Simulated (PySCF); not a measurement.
# What BP86 and PBE0 cost for C3H12AsBSi

C3H12AsBSi (SMILES CB(C)[As](C)[SiH3]) has 18 atoms, and is taken here as neutral and with spin multiplicity 1. An NMR calculation at the PBE0/6-311G** level (214 basis functions) finished in 28 s in PySCF, on 1 thread of an Arm Neoverse V2.

Neighbour distances include: Si–As 2.32 Å, C–As 1.99 Å, B–As 1.99 Å, B–C 1.58 Å. NMR calculations, run with PySCF 2.14.0 (with in-house routines). Settings: density fitting. Hardware for each run: 1 thread of an Arm Neoverse V2.
- BP86 (pcSseg-1, 193 functions): 34 s; mean C shielding 167.5 ppm, mean H shielding 29.74 ppm, HOMO–LUMO gap 3.83 eV
- PBE0 (6-311G**, 214 functions): 28 s; mean C shielding 176.6 ppm, mean H shielding 30.09 ppm, HOMO–LUMO gap 5.71 eV

No cost ratio is given, since the runs differ in settings.

Times are wall-clock times, each measured once on a host shared with other jobs, which makes it rough. The results hold for the settings shown, and need not be converged.
